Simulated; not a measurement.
How long does HSE06 take for Zn8Ga16CO31?

The system is a supercell of composition Zn8Ga16CO31. A run at the HSE06 level (56 atoms, 1×1×1 shifted k mesh) finished in 38 s, on one NVIDIA GB300 GPU and 8 threads of an Arm Neoverse V2. Every run below took under a minute.

Cell: 56 atoms, edges of 8.340 Å, angles of 90°, 10.36 Å³ per atom. Single points with forces, populations and analysis of states, computed with an electronic-structure code. Settings: a 1×1×1 shifted k mesh; spin-polarised; symmetry off. Each run used one NVIDIA GB300 GPU and 8 threads of an Arm Neoverse V2.

Method  Basis        Gap (eV)  Largest force (eV/Å)  Net moment (μB)  Wall time
r²SCAN  PAW, 500 eV  1.27      0.225                 2.00             6.4 s
HSE06   PAW, 420 eV  2.19      0.444                 2.00             38 s

No ratio is drawn from the two times, since the runs differ in settings.

The HSE06 run was launched with:
    dft run in.yaml --threads 8 --pin off --max-ram 118750MiB --runs-dir r --events-out ev --progress --plain --backend cuda --devices 0,

Each time is the wall time of a single run on a shared host, where other jobs can slow it. Other jobs may have used the GPU too. The program was a development build of December 2026, and later builds may differ in speed. With spin, its times can include a search for a lower state. Gaps lie between the cell's highest filled and lowest empty level on the k mesh. The 1×1×1 mesh is coarse, and a denser one would cost more. The results hold for the settings shown, and need not be converged.
